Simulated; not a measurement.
Ge13Si3 at 2 levels of theory: results, times and hardware

The system is a periodic cell of composition Ge13Si3. A run at the HSE06 level (64 atoms, 1×1×1 k mesh) took 40 s, on one NVIDIA GB300 GPU and 8 threads of an Arm Neoverse V2. Every run below took under a minute.

Cell: 64 atoms, space group P1, edges of 11.249 Å, angles of 90°, 22.24 Å³ per atom. Single point with forces, populations and analysis of states, run with an electronic-structure code. Settings: plane waves to 420 eV with PAW; a 1×1×1 k mesh; no spin polarisation. HSE06 took 40 s on one NVIDIA GB300 GPU and 8 threads of an Arm Neoverse V2. Result: gap 1.00 eV, largest force 0.028 eV/Å.

Starting cell: 64 atoms, space group P1, edges of 11.259 Å, angles of 90°, 22.30 Å³ per atom. Relaxation of the atoms and part of the cell, computed with an electronic-structure code. Further output: populations. Settings: plane waves to 420 eV with PAW; a 1×1×1 shifted k mesh; no spin polarisation. PBEsol took 5.6 s on one NVIDIA GB300 GPU and 8 threads of an Arm Neoverse V2. Result: relaxed volume 22.24 Å³/atom, gap 1.46 eV.

Each time is the wall time of a single run on a host shared with other jobs, which makes it rough. Other jobs may have used the GPU too. The times of the program are those of a development build of December 2026. Gaps are read on the k mesh, which can miss the band edges. Results belong to these settings; their convergence is not shown here.
